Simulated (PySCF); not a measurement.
# Timings for C8H12: HCTH407 and PBE0

C8H12 (SMILES C=CCC(=C)C=CC) has 20 atoms, and is taken here as neutral and with spin multiplicity 1. An NMR calculation at the PBE0/pcSseg-1 level (196 basis functions) needed 26 s in PySCF, on 1 thread of an AMD EPYC 7R43 (Zen 3). Every run below took under five minutes.

Neighbour distances: C–C 1.32 to 1.51 Å, C–H 1.08 to 1.09 Å. NMR calculations, computed with PySCF 2.14.0 (with in-house routines). Settings: density fitting. Each one ran with 1 thread of an AMD EPYC 7R43 (Zen 3).

| Method | Basis | Mean C shielding (ppm) | Mean H shielding (ppm) | HOMO–LUMO gap (eV) | Wall time | Notes |
| --- | --- | --- | --- | --- | --- | --- |
| HCTH407 | def2-SVPD (256 functions) | 90.0 | 27.48 | 3.96 | 66 s |  |
| PBE0 | pcSseg-1 (196 functions) | 75.8 | 27.36 | 5.91 | 26 s | also field gradients |

No ratio is drawn from the two times, since the runs differ in settings.

Times are wall-clock times, each measured once on a host shared with other jobs, which makes it rough. The results hold for the settings shown, and need not be converged.
